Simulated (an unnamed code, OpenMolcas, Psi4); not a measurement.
# GeH3O2F: results and run times by method

GeH3O2F (SMILES [OH][GeH]([OH])[F]) has 7 atoms, and is taken here as neutral and with spin multiplicity 3, which need not be its ground state. A run at the CCSD(T)/def2-SVP level (89 basis functions) took 3.2 min in the unnamed code, on 1 thread of an Arm Neoverse V2.

Neighbour distances: Ge–F 1.74 Å, Ge–O 1.75 to 1.76 Å, Ge–H 1.52 Å, O–H 0.96 Å. Single points, computed with the unnamed code. Settings: def2-SVP (89 functions); unrestricted. Hardware for each run: 1 thread of an Arm Neoverse V2.

| Method | Energy (hartree) | Correlation energy (hartree) | Wall time | Notes |
| --- | --- | --- | --- | --- |
| BLYP | −2328.49319 | – | 23 s |  |
| PBE | −2327.90362 | – | 25 s |  |
| r²SCAN | −2328.33768 | – | 51 s |  |
| HF | −2325.63261 | – | 19 s |  |
| B3LYP | −2328.49784 | – | 29 s |  |
| HSE06 | −2327.92466 | – | 32 s |  |
| PBE0 | −2327.93364 | – | 29 s |  |
| PBE-QIDH | −2327.49066 | – | 41 s | 12 frozen orbitals |
| MP2 | −2326.38946 | −0.75686 | 19 s | 12 frozen orbitals |
| RPA@PBE | −2326.73563 | −1.24538 | 49 s | 12 frozen orbitals |
| CCSD(T) | −2326.42548 | −0.79287 | 3.2 min | 12 frozen orbitals |

No ratio to PBE is drawn for the higher levels, because of different settings or searches for a lower state. MP2 gives 95 % of the correlation energy of CCSD(T).

The geometry is the same as above. Single points, run with Psi4 1.11. Settings: def2-SVP (89 functions); unrestricted.

| Method | Energy (hartree) | Correlation energy (hartree) | Dipole (D) | Notes |
| --- | --- | --- | --- | --- |
| PBE | −2327.90362 | – | 0.85 |  |
| M06-L | −2328.36152 | – | 1.31 |  |
| HF | −2325.63261 | – | 2.43 | also forces |
| ωB97M-V | −2328.24980 | – | 2.09 |  |
| B2PLYP | −2327.86266 | – | – | 12 frozen orbitals; density fitting for correlation |
| MP2 | −2326.38946 | −0.75686 | – | 12 frozen orbitals |
| MP3 | −2326.38808 | −0.75547 | – | 12 frozen orbitals |
| CCSD | −2326.40739 | −0.77478 | – | 12 frozen orbitals |

MP2 gives 98 % of the correlation energy of CCSD.

The geometry is the same as above. Single points, run with OpenMolcas 26.06. Settings: def2-SVP (89 functions); unrestricted. Each run used 1 thread of an Intel Xeon 6975P-C (Granite Rapids).

| Method | Energy (hartree) | Dipole (D) |
| --- | --- | --- |
| revPBE | −2328.22424 | 0.86 |
| r²SCAN | −2328.33757 | 1.17 |
| HF | −2325.63261 | 2.43 |
| B3LYP | −2328.49784 | 1.45 |

The CCSD(T) run was launched with `dft run run.yaml --threads 1 --pin off --max-ram 3480MiB --events-out events.jsonl --progress --plain --runs-dir runs`.

Each time is the wall time of a single run on a shared host, where other jobs can slow it. The times of the unnamed code are those of a development build of December 2026. Unless noted, its times include a search for a lower state from other starts. Results belong to these settings; their convergence is not shown here.
